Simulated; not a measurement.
# Timings for AlP: PBE, CCSDT(Q) and more

AlP has 2 atoms, and is taken here as neutral and with spin multiplicity 5, which need not be its ground state. A run at the CCSDT(Q)/cc-pVTZ level (68 basis functions) needed 39 s, on 1 thread of an Arm Neoverse V2.

Neighbour distances: Al–P 2.21 Å. Single points, run with an electronic-structure code.

| Method | Basis | Energy (hartree) | Correlation energy (hartree) | Wall time | Hardware | Notes |
| --- | --- | --- | --- | --- | --- | --- |
| PBE | cc-pVTZ (68 functions) | −583.34535 | – | 1.4 s | 1 thread, Arm Neoverse V2 | unrestricted |
| r²SCAN | cc-pVTZ (68 functions) | −583.58726 | – | 4.3 s | 1 thread, Arm Neoverse V2 | unrestricted |
| HF | cc-pVTZ (68 functions) | −582.57929 | – | 0.69 s | 1 thread, Arm Neoverse V2 | unrestricted |
| B3LYP | cc-pVTZ (68 functions) | −583.67214 | – | 1.8 s | 1 thread, Arm Neoverse V2 | unrestricted |
| PBE0 | cc-pVTZ (68 functions) | −583.39909 | – | 1.8 s | 1 thread, Arm Neoverse V2 | unrestricted |
| ωB97M-V | cc-pVTZ (68 functions) | −583.59431 | – | 5.5 s | 1 thread, Arm Neoverse V2 | unrestricted |
| B2PLYP | cc-pVTZ (68 functions) | −583.39658 | – | 2.2 s | 1 thread, Arm Neoverse V2 | 10 frozen orbitals; unrestricted |
| MP2 | 6-31G* (38 functions) | −582.62008 | −0.09751 | 0.33 s | 1 thread, Intel Xeon Platinum 8488C (Sapphire Rapids) | 10 frozen orbitals; restricted open-shell |
| RPA@PBE | cc-pVTZ (68 functions) | −582.84975 | −0.29074 | 2.1 s | 1 thread, Arm Neoverse V2 | 10 frozen orbitals; unrestricted |
| CCSD(T) | cc-pVTZ (68 functions) | −582.74392 | −0.16461 | 2.8 s | 1 thread, Arm Neoverse V2 | 10 frozen orbitals; unrestricted |
| CCSD(T) | def2-QZVPP (140 functions) | −582.76073 | −0.17456 | 14 s | 1 × NVIDIA H100 + 2 threads, AMD EPYC 7R13 (Zen 3) | 10 frozen orbitals; unrestricted |
| CCSDT | aug-cc-pVDZ (54 functions) | −582.70188 | −0.14296 | 8.0 s | 1 thread, Arm Neoverse V2 | 10 frozen orbitals; restricted open-shell; no search from other starts |
| CCSDT(Q) | cc-pVTZ (68 functions) | −582.74595 | −0.16664 | 39 s | 1 thread, Arm Neoverse V2 | 10 frozen orbitals; unrestricted |
| CCSDTQ | cc-pVDZ (36 functions) | −582.69287 | −0.13251 | 11 s | 1 × NVIDIA H100 + 2 threads, AMD EPYC 7R13 (Zen 3) | 10 frozen orbitals; unrestricted |
| full CI | cc-pVDZ (36 functions) | −582.69287 | – | 27 s | 1 × NVIDIA H100 + 2 threads, AMD EPYC 7R13 (Zen 3) | 10 frozen orbitals; restricted open-shell |

No ratio to PBE/cc-pVTZ is drawn for the higher levels, because of different hardware or settings or searches for a lower state. CCSDT(Q)/cc-pVTZ lies 2.03 millihartree below CCSD(T)/cc-pVTZ.

The CCSDT(Q)/cc-pVTZ run was launched with `dft run in.yaml --threads 1 --pin off --events-out ev --progress --plain --max-ram 2393MiB`.

Times are wall-clock times, each measured once on a shared host, where other jobs can slow it. Other jobs may have used the GPU too. The program was a development build of December 2026, and later builds may differ in speed. Unless noted, its times include a search for a lower state from other starts. The results hold for the settings shown, and need not be converged.
